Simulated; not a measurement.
# The cost of calculations on MgAg6

MgAg6 has 7 atoms, and is taken here with a charge of +1 and with spin multiplicity 2. A run at the RPA@PBE/def2-TZVP level (272 basis functions) needed 48 s, on 4 threads of an Arm Neoverse V1, building on an earlier run. Every run below took under a minute.

Neighbour distances: Ag–Ag 2.81 to 3.01 Å, Mg–Ag 2.76 to 2.78 Å. Single points, computed with an electronic-structure code. Settings: def2-TZVP (272 functions); unrestricted; no search from other starts; core potential; started from an earlier run. Each one ran with 4 threads of an Arm Neoverse V1.

| Method | Energy (hartree) | Correlation energy (hartree) | Wall time | Notes |
| --- | --- | --- | --- | --- |
| PBE-D4 | −1082.00678 | – | 15 s | also forces |
| B97M-V | −1081.93522 | – | 54 s |  |
| r²SCAN-D4 | −1082.30852 | – | 36 s |  |
| BHLYP-D4 | −1081.43172 | – | 29 s |  |
| LC-ωPBE | −1082.00229 | – | 36 s |  |
| PBE0-D4 | −1081.89009 | – | 27 s |  |
| MP2 | −1079.40540 | −3.18734 | 47 s | 1 frozen orbital |
| RPA@PBE | −1080.18922 | −4.12057 | 48 s | 1 frozen orbital |

No ratio to PBE-D4 is drawn for the higher levels, since the runs differ in settings.

The RPA@PBE run was launched with `dft run in.yaml --threads 4 --pin off --events-out ev --progress --plain --max-ram 4787MiB`.

Each time is the wall time of a single run on a host shared with other jobs, which makes it rough. The program was a development build of December 2026, and later builds may differ in speed. Results belong to these settings; their convergence is not shown here.
